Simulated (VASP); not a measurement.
# The cost of calculations on Sr3La

The system is a crystal of composition Sr3La. A relaxation of cell and atoms at the r²SCAN level (4 atoms, 9×9×9 k mesh) needed 68 min in VASP, with 1 MPI rank on an AMD EPYC (Zen 3).

Starting cell: 4 atoms, space group Pm-3m, edges of 5.580 Å, angles of 90°, 43.44 Å³ per atom. Relaxations of cell and atoms, computed with VASP 6.6.1. Settings: no spin polarisation.

| Method | Basis | k mesh | Relaxed volume (Å³/atom) | Gap (eV) | Wall time | Hardware |
| --- | --- | --- | --- | --- | --- | --- |
| PBEsol | PAW (La, Sr_sv), 500 eV | 4×4×4 | 46.69 | none | 2.2 min | 1 MPI rank, Intel Xeon |
| r²SCAN | PAW (La, Sr_sv), 600 eV | 9×9×9 | 51.26 | none | 68 min | 1 MPI rank, AMD EPYC (Zen 3) |

No ratio is drawn from the two times, since the runs differ in hardware and settings. The time of r²SCAN includes a first step with PBE, which took 2.7 min.

Each step of the r²SCAN run was launched with `mpirun -np 1 vasp_std > vasp.out`.

Each time is the wall time of a single run on a shared host, where other jobs can slow it. The results hold for the settings shown, and need not be converged.
